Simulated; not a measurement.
# What PBE and CCSD(T) cost for SiH4SO

SiH4SO has 7 atoms, and is taken here as neutral and with spin multiplicity 1. A run at the CCSD(T)/def2-TZVPP level (171 basis functions) finished in 43 s, on 2 threads of an Arm Neoverse N1. Every run below took under a minute.

Neighbour distances: Si–S 2.22 Å, S–O 1.49 Å, S–H 1.38 Å, Si–H 1.48 to 1.49 Å. Single points, computed with an electronic-structure code. Settings: def2-TZVPP (171 functions). Each run used 2 threads of an Arm Neoverse N1.

| Method | Energy (hartree) | Correlation energy (hartree) | HOMO–LUMO gap (eV) | Wall time | Notes |
| --- | --- | --- | --- | --- | --- |
| PBE-D4 | −764.92676 | – | – | 2.7 s |  |
| r²SCAN-D4 | −765.23249 | – | – | 5.5 s |  |
| B3LYP-D4 | −765.37191 | – | – | 3.4 s |  |
| PBE0-D4 | −764.98129 | – | 6.40 | 3.5 s |  |
| ωB97M-V | −765.24270 | – | – | 12 s |  |
| CCSD(T) | −764.26586 | −0.61221 | – | 43 s | 11 frozen orbitals |

With matching settings and hardware, r²SCAN-D4 took about 2.1 times as long as PBE-D4, ωB97M-V about 4.5 times and CCSD(T) about 16 times.

The CCSD(T) run was launched with `dft run in.yaml --threads 2 --pin off --events-out ev --progress --plain --max-ram 4352MiB`.

Times are wall-clock times, each measured once on a host shared with other jobs, which makes it rough. The program was a development build of December 2026, and later builds may differ in speed. Unless noted, its times include a search for a lower state from other starts. The results hold for the settings shown, and need not be converged.
